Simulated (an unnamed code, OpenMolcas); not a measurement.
The cost of calculations on CH3NOSi

CH3NOSi (SMILES N#CO[SiH3]) has 7 atoms, and is taken here as neutral and with spin multiplicity 1. A run at the CCSD(T)/def2-TZVPP level (177 basis functions) needed 37 s in the unnamed code, on 2 threads of an Arm Neoverse V1.

Neighbour distances: Si–O 1.70 Å, C–O 1.28 Å, C–N 1.15 Å, Si–H 1.47 to 1.48 Å. Single points, computed with the unnamed code. Each one ran with 2 threads of an Arm Neoverse V1.

Method     Basis                       Energy (hartree)  Correlation energy (hartree)  HOMO–LUMO gap (eV)  Dipole (D)  Wall time  Notes
BLYP-D4    def2-TZVPP (177 functions)  −459.42611        –                             5.49                –           1.7 s
revPBE-D4  def2-TZVPP (177 functions)  −459.35224        –                             5.53                –           1.7 s
B97M-V     def2-TZVPP (177 functions)  −459.34224        –                             5.99                –           8.0 s
r²SCAN-D4  def2-TZVPP (177 functions)  −459.33255        –                             6.20                4.69        4.2 s      also forces
BHLYP-D4   def2-TZVPP (177 functions)  −459.36546        –                             9.96                –           2.2 s
HSE06-D4   def2-TZVPP (177 functions)  −459.12098        –                             7.01                –           2.5 s
PBE0-D4    def2-TZVPP (177 functions)  −459.13598        –                             7.79                –           2.2 s
B2PLYP     def2-TZVPP (177 functions)  −459.21331        –                             –                   –           4.0 s      8 frozen orbitals
MP2        def2-QZVPP (331 functions)  −458.70570        −0.74018                      –                   –           12 s       8 frozen orbitals
RPA@PBE    def2-TZVPP (177 functions)  −459.00638        −1.10888                      –                   –           4.4 s      8 frozen orbitals
CCSD(T)    def2-TZVPP (177 functions)  −458.68914        −0.74031                      –                   –           37 s       8 frozen orbitals

On like hardware and at like settings, B2PLYP/def2-TZVPP took about 2.4 times as long as BLYP-D4/def2-TZVPP, RPA@PBE/def2-TZVPP about 2.6 times and CCSD(T)/def2-TZVPP about 21 times. No ratio to BLYP-D4/def2-TZVPP is drawn for r²SCAN-D4/def2-TZVPP or MP2/def2-QZVPP, since the runs differ in settings.

Another geometry was used too. Neighbour distances: Si–O 1.65 Å, C–O 1.25 Å, C–N 1.14 Å, Si–H 1.45 to 1.46 Å. Single points, computed with OpenMolcas 26.06. Each run used 1 thread of an Arm Neoverse V2.

Method   Basis                        Energy (hartree)  Correlation energy (hartree)  HOMO–LUMO gap (eV)  Dipole (D)  Notes
PBE      cc-pVDZ (75 functions)       −459.01191        –                             5.49                4.71        also forces
HF       def2-SVP (75 functions)      −457.63421        –                             14.86               5.11        also forces
PBE0     def2-SVP (75 functions)      −458.82279        –                             8.04                4.88        also forces
B2PLYP   aug-cc-pVDZ (123 functions)  −459.10474        –                             –                   –           8 frozen orbitals
CCSD(T)  def2-SVP (75 functions)      −458.23079        −0.59658                      –                   –           8 frozen orbitals

The CCSD(T)/def2-TZVPP run was launched with:
    dft run in.yaml --threads 2 --pin off --events-out ev --progress --plain --max-ram 4352MiB

Times are wall-clock times, each measured once on a shared host, where other jobs can slow it. The times of the unnamed code are those of a development build of December 2026. Unless noted, its times include a search for a lower state from other starts. Results belong to these settings; their convergence is not shown here.
